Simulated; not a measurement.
# Timings for CH5SSi: PBE, CCSD(T) and more

CH5SSi has 8 atoms, and is taken here with a charge of −1 and with spin multiplicity 1. A run at the CCSD(T)/def2-TZVPPD level (221 basis functions) needed 78 s, on 2 threads of an Arm Neoverse V1. Every run below took under five minutes.

Neighbour distances include: Si–S 2.28 Å, Si–C 1.95 Å, S–H 1.34 Å, Si–H 1.54 Å. Single points, computed with an electronic-structure code. Settings: def2-TZVPPD (221 functions). Each one ran with 2 threads of an Arm Neoverse V1.
- PBE-D4: 3.0 s; energy −728.50457 hartree
- r²SCAN-D4: 6.5 s; energy −728.79795 hartree
- B3LYP-D4: 4.2 s; energy −728.93671 hartree
- PBE0-D4: 4.0 s; energy −728.57104 hartree, HOMO–LUMO gap 3.81 eV
- ωB97M-V: 15 s; energy −728.80418 hartree
- CCSD(T) (11 frozen orbitals): 78 s; energy −727.86904 hartree, correlation energy −0.57389 hartree

On like hardware and at like settings, r²SCAN-D4 took about 2.2 times as long as PBE-D4, ωB97M-V about 4.9 times and CCSD(T) about 26 times.

The CCSD(T) run was launched with `dft run in.yaml --threads 2 --pin off --events-out ev --progress --plain --max-ram 4352MiB`.

Each time is the wall time of a single run on a host shared with other jobs, which makes it rough. The times of the program are those of a development build of December 2026. Unless noted, its times include a search for a lower state from other starts. Results belong to these settings; their convergence is not shown here.
